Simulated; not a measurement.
# How long does HSE06 take for Mo32HS63?

The system is a supercell of composition Mo32HS63. A run at the HSE06 level (96 atoms, 1×1×1 shifted k mesh) needed 2.9 min, on one NVIDIA H100 GPU and 5 threads of an AMD EPYC 7R13 (Zen 3), building on an earlier run.

Cell: 96 atoms, edges of 12.489, 12.489 and 12.083 Å, angles of 90°, 90° and 120°, 17.00 Å³ per atom. Single points with forces, computed with an electronic-structure code. Settings: spin-polarised; total moment held. Each run used one NVIDIA H100 GPU and 5 threads of an AMD EPYC 7R13 (Zen 3).
- PBE (plane waves to 420 eV with PAW (an earlier set); 2×2×2 shifted mesh; started from an earlier run; also populations, field gradients and analysis of states): 41 s; gap 0.22 eV, largest force 0.031 eV/Å, net moment 1.00 μB
- r²SCAN (plane waves to 500 eV with PAW (an earlier set); 1×1×1 shifted mesh): 12 s; gap 0.39 eV, largest force 0.210 eV/Å, net moment 1.00 μB
- HSE06 (plane waves to 420 eV with PAW (an earlier set); 1×1×1 shifted mesh; started from an earlier run; also populations, field gradients and analysis of states): 2.9 min; largest force 0.571 eV/Å

No ratio to PBE is drawn for r²SCAN or HSE06, since the runs differ in settings. At one k point in this cell, the results of HSE06 may be off.

Each time is the wall time of a single run on a host shared with other jobs, which makes it rough. Other jobs may have used the GPU too. The times of the program are those of a development build of December 2026. With spin, its times can include a search for a lower state. Gaps lie between the cell's highest filled and lowest empty level on the k mesh. The results hold for the settings shown, and need not be converged.
